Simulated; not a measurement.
# What HF and r²SCAN cost for CH7OSiTe

CH7OSiTe (SMILES C[SiH2][OH+][TeH]) has 11 atoms, and is taken here with a charge of +1 and with spin multiplicity 1. A run at the r²SCAN-D4/def2-SVP level (107 basis functions) took 3.6 s, on 2 threads of an Intel Xeon at 2.5 GHz (Skylake/Cascade Lake).

Neighbour distances include: Te–O 2.09 Å, Si–O 1.84 Å, Si–C 1.88 Å, Te–H 1.63 Å. Single points, computed with an electronic-structure code. Each run used 2 threads of an Intel Xeon at 2.5 GHz (Skylake/Cascade Lake).

| Method | Basis | Energy (hartree) | Wall time | Notes |
| --- | --- | --- | --- | --- |
| r²SCAN-D4 | def2-SVP (107 functions) | −674.62132 | 3.6 s | no search from other starts; core potential |
| HF | STO-3G (53 functions) | −6947.92131 | 1.2 s |  |

No ratio is drawn from the two times, since the runs differ in settings.

The r²SCAN-D4/def2-SVP run was launched with `dft run input.yaml --threads 2 --pin off --max-ram 4350MiB --events-out events.jsonl --progress --plain --runs-dir runs`.

Times are wall-clock times, each measured once on a shared host, where other jobs can slow it. The program was a development build of December 2026, and later builds may differ in speed. Unless noted, its times include a search for a lower state from other starts. The results hold for the settings shown, and need not be converged.
